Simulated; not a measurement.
C3H7NSSi: results and run times by method

C3H7NSSi (SMILES N#CC[SiH2]CS) has 13 atoms, and is taken here as neutral and with spin multiplicity 1. A run at the r²SCAN-D4/def2-SVP level (127 basis functions) took 1.5 s, on 2 threads of an Intel Xeon 6975P-C (Granite Rapids). Every run below took under ten seconds.

Neighbour distances include: C–S 1.83 Å, Si–C 1.91 to 1.92 Å, C–N 1.14 Å, C–C 1.43 Å. Single points, run with an electronic-structure code. Each one ran with 2 threads of an Intel Xeon 6975P-C (Granite Rapids).

Method     Basis                     Energy (hartree)  HOMO–LUMO gap (eV)  Wall time  Notes
r²SCAN-D4  def2-SVP (127 functions)  −860.45164        5.62                1.5 s      no search from other starts
HF         STO-3G (45 functions)     −848.81240        –                   0.18 s

No ratio is drawn from the two times, since the runs differ in settings.

The r²SCAN-D4/def2-SVP run was launched with:
    dft run input.yaml --threads 2 --pin off --max-ram 5220MiB --events-out events.jsonl --progress --plain --runs-dir runs

Each time is the wall time of a single run on a host shared with other jobs, which makes it rough. The program was a development build of December 2026, and later builds may differ in speed. Unless noted, its times include a search for a lower state from other starts. The results hold for the settings shown, and need not be converged.
